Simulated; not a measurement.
# The cost of calculations on SiN2H

SiN2H has 4 atoms, and is taken here with a charge of +1 and with spin multiplicity 5, which need not be its ground state. A run at the CCSD(T)/6-31G* level (51 basis functions) took 12 s, on 1 thread of an Arm Neoverse V1. Every run below took under a minute.

Neighbour distances: Si–N 1.60 to 1.81 Å, N–H 1.01 Å. Single points, run with an electronic-structure code. Each one ran with 1 thread of an Arm Neoverse V1.

| Method | Basis | Energy (hartree) | Correlation energy (hartree) | Wall time | Notes |
| --- | --- | --- | --- | --- | --- |
| BLYP | cc-pVDZ (51 functions) | −399.02855 | – | 8.0 s | unrestricted |
| PBE | cc-pVDZ (51 functions) | −398.76845 | – | 11 s | unrestricted |
| r²SCAN | cc-pVDZ (51 functions) | −398.96644 | – | 26 s | unrestricted |
| HF | cc-pVDZ (51 functions) | −397.97931 | – | 2.6 s | unrestricted |
| B3LYP | cc-pVDZ (51 functions) | −399.06225 | – | 7.5 s | unrestricted |
| PBE0 | cc-pVDZ (51 functions) | −398.79870 | – | 9.0 s | unrestricted |
| ωB97M-V | cc-pVDZ (51 functions) | −398.99597 | – | 22 s | unrestricted |
| PBE-QIDH | cc-pVDZ (51 functions) | −398.65836 | – | 13 s | 7 frozen orbitals; unrestricted |
| MP2 | cc-pVDZ (51 functions) | −398.25450 | −0.27518 | 6.0 s | 7 frozen orbitals; unrestricted; also forces |
| RPA@PBE | cc-pVDZ (51 functions) | −398.46936 | −0.53698 | 12 s | 7 frozen orbitals; unrestricted |
| SC-NEVPT2(6,7) | 6-31G (33 functions) | −398.02951 | – | 0.51 s | frozen core; restricted open-shell; no search from other starts |
| CCSD(T) | 6-31G* (51 functions) | −398.28277 | −0.34166 | 12 s | 7 frozen orbitals; restricted open-shell |

No ratio to PBE/cc-pVDZ is drawn for the higher levels, because of different settings or searches for a lower state. The T1 diagnostic reaches 0.069, so coupled cluster is less dependable here than usual.

The CCSD(T)/6-31G* run was launched with `dft run in.yaml --threads 1 --pin off --events-out ev --progress --plain --max-ram 2393MiB`.

Each time is the wall time of a single run on a host shared with other jobs, which makes it rough. The program was a development build of December 2026, and later builds may differ in speed. Unless noted, its times include a search for a lower state from other starts. The results hold for the settings shown, and need not be converged.
